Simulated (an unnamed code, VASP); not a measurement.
# The cost of calculations on PbGeSe2

The system is a crystal of composition PbGeSe2. A run at the HSE06 level (4 atoms, 4×4×2 k mesh) needed 35 min in VASP, with 1 MPI rank on an AMD EPYC 9R45 (Zen 5).

Cell: 4 atoms, space group P4/mmm, edges of 4.195, 4.195 and 5.945 Å, angles of 90°, 26.16 Å³ per atom. Single points with forces and stress, run with VASP 6.6.1. Settings: no spin polarisation.

| Method | Basis | k mesh | Gap (eV) | Pressure (GPa) | Wall time | Hardware | Notes |
| --- | --- | --- | --- | --- | --- | --- | --- |
| PBE | PAW (Ge_d, Pb_d, Se), 500 eV | 4×4×2 | 0.05 | 1.4 | 26 s | 1 MPI rank, Intel Xeon |  |
| r²SCAN | PAW (Ge_d, Pb_d, Se), 520 eV | 4×4×4 | 0.06 | −0.2 | 83 s | 1 MPI rank, AMD EPYC 9R45 (Zen 5) |  |
| HSE06 | PAW (Ge_d, Pb_d, Se), 520 eV | 4×4×2 | none | 0.4 | 35 min | 1 MPI rank, AMD EPYC 9R45 (Zen 5) | also fields on a grid |

No ratio to PBE is drawn for r²SCAN or HSE06, since the runs differ in hardware and settings. The times of r²SCAN and HSE06 include a first step with PBE, which took 18 s and 17 s.

Starting cell: 4 atoms, space group P4/mmm, edges of 4.221, 4.221 and 5.985 Å, angles of 90°, 26.66 Å³ per atom. Relaxation of cell and atoms, computed with the unnamed code. Settings: plane waves to 500 eV with PAW; a 6×6×4 k mesh; no spin polarisation; r²SCAN. Result: relaxed volume 26.16 Å³/atom, gap 0.08 eV.

Each step of the HSE06 run was launched with `mpirun -np 1 vasp_std > vasp.out`.

Each time is the wall time of a single run on a host shared with other jobs, which makes it rough. Gaps are read on the k mesh, which can miss the band edges. The 4×4×2 mesh is coarse, and a denser one would cost more. Results belong to these settings; their convergence is not shown here.
